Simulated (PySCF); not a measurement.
C3H4Cl4 at 2 levels of theory: results, times and hardware

C3H4Cl4 (SMILES ClCCC(Cl)(Cl)Cl) has 11 atoms, and is taken here as neutral and with spin multiplicity 1. A TDDFT calculation at the PBE0/def2-SVPD level (200 basis functions) finished in 40 s in PySCF, on 1 thread of an Intel Xeon at 2.7 GHz.

Neighbour distances: C–Cl 1.78 Å, C–C 1.52 Å, C–H 1.09 Å. TDDFT calculation with polarisability, computed with PySCF 2.14.0 (with in-house routines). Settings: def2-SVPD (200 functions); density fitting. PBE0 (6 singlets and 2 triplets) took 40 s on 1 thread of an Intel Xeon at 2.7 GHz. Result: lowest singlet excitation 6.33 eV, HOMO–LUMO gap 7.68 eV.

Another geometry was used too. Neighbour distances: C–Cl 1.78 Å, C–C 1.52 Å, C–H 1.10 Å. TDDFT calculation with polarisability, run with PySCF 2.14.0 (with in-house routines). Settings: def2-SVPD (200 functions); density fitting; continuum solvent, methanol. ωB97X-D (6 singlets) took 71 s on 1 thread of an Intel Xeon at 2.5 GHz. Result: lowest singlet excitation 6.57 eV, HOMO–LUMO gap 11.40 eV.

Each time is the wall time of a single run on a shared host, where other jobs can slow it. Results belong to these settings; their convergence is not shown here.
